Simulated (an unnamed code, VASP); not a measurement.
# Tc at 6 levels of theory: results, times and hardware

The system is a crystal of composition Tc. A run at the HSE06 level (2 atoms, 6×6×4 k mesh) finished in 74 s in the unnamed code, on 1 thread of an Intel Xeon at 2.3 GHz.

Cell: 2 atoms, space group P6_3/mmc, edges of 2.740, 2.740 and 4.398 Å, angles of 90°, 90° and 120°, 14.30 Å³ per atom. Single points with forces and stress, computed with the unnamed code. Settings: plane waves to 500 eV with PAW; a 6×6×4 k mesh; no spin polarisation.

| Method | Gap (eV) | Pressure (GPa) | Wall time | Hardware | Notes |
| --- | --- | --- | --- | --- | --- |
| PBEsol | none | −5.8 | 2.4 s | 2 threads, Arm Neoverse N1 | also bands on a path |
| RPBE | none | 7.6 | 2.4 s | 2 threads, Arm Neoverse N1 | also bands on a path |
| r²SCAN | none | −1.4 | 4.2 s | 2 threads, Arm Neoverse N1 | also bands on a path |
| HSE06 | none | −8.0 | 74 s | 1 thread, Intel Xeon at 2.3 GHz | also populations and field gradients |

With matching settings and hardware, r²SCAN took about 1.7 times as long as PBEsol. No ratio to PBEsol is drawn for HSE06, since the runs differ in hardware and settings. A busy host probably lengthened the run of HSE06.

The starting cell is the same as above. Relaxations of cell and atoms, run with VASP 6.6.1. Settings: plane waves to 600 eV with PAW (Tc_pv); no spin polarisation.

| Method | k mesh | Relaxed volume (Å³/atom) | Gap (eV) |
| --- | --- | --- | --- |
| LDA | 19×19×11 | 13.77 | none |
| r²SCAN-D4 | 14×14×8 | 14.15 | none |

The HSE06 run was launched with `dft run input.yaml --threads 1 --pin off --max-ram 2560MiB --backend cpu --events-out ev --progress --plain --runs-dir out`.

Times are wall-clock times, each measured once on a shared host, where other jobs can slow it. The unnamed code was a development build of December 2026, and later builds may differ in speed. The results hold for the settings shown, and need not be converged.
